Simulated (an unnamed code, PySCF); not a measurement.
# C3H5ClOSi at 8 levels of theory: results, times and hardware

C3H5ClOSi (SMILES C=C(C=O)[SiH2]Cl) has 11 atoms, and is taken here as neutral and with spin multiplicity 1.

Neighbour distances include: Si–Cl 2.08 Å, Si–C 1.88 Å, C–O 1.21 Å, C–C 1.34 to 1.47 Å. NMR calculations, computed with PySCF 2.14.0 (with in-house routines). Settings: pcSseg-2 (300 functions); density fitting. Hardware for each run: 1 thread of an Arm Neoverse V1.

| Method | Mean C shielding (ppm) | Mean H shielding (ppm) | HOMO–LUMO gap (eV) | Wall time |
| --- | --- | --- | --- | --- |
| KT3 | 18.9 | 24.43 | 3.27 | 57 s |
| PBE | 3.7 | 24.00 | 3.02 | 54 s |
| B3LYP | 2.8 | 24.39 | 5.16 | 38 s |
| B97-2 | 11.1 | 24.36 | 5.27 | 39 s |
| PBE0 | 7.7 | 24.17 | 5.60 | 38 s |

On like hardware and at like settings, PBE0 took about 0.69 times as long as PBE. A ratio under one can come from fewer iterations or a quieter host.

Another geometry was used too. Neighbour distances include: Si–Cl 2.09 Å, Si–C 1.89 Å, C–O 1.22 Å, C–C 1.35 to 1.48 Å. Single points, computed with the unnamed code. Hardware for each run: 2 threads of an Intel Xeon at 2.7 GHz.

| Method | Basis | Energy (hartree) | Correlation energy (hartree) | Notes |
| --- | --- | --- | --- | --- |
| MP2 | def2-TZVPP (278 functions) | −940.94733 | −1.01120 | 14 frozen orbitals |
| CCSD(T) | def2-SVP (117 functions) | −940.33638 | −0.88154 | 14 frozen orbitals |

Another geometry was used too. Neighbour distances include: Si–Cl 2.01 Å, Si–C 1.89 Å, C–O 1.20 Å, C–C 1.34 to 1.48 Å. Single point, computed with the unnamed code. Settings: def2-SVP (117 functions); no search from other starts. r²SCAN-D4 result: energy −941.71114 hartree.

The MP2/def2-TZVPP run was launched with `dft run input.yaml --threads 2 --pin off --max-ram 4350MiB --events-out events.jsonl --progress --plain --runs-dir runs`.

Each time is the wall time of a single run on a host shared with other jobs, which makes it rough. The unnamed code was a development build of December 2026. The results hold for the settings shown, and need not be converged.
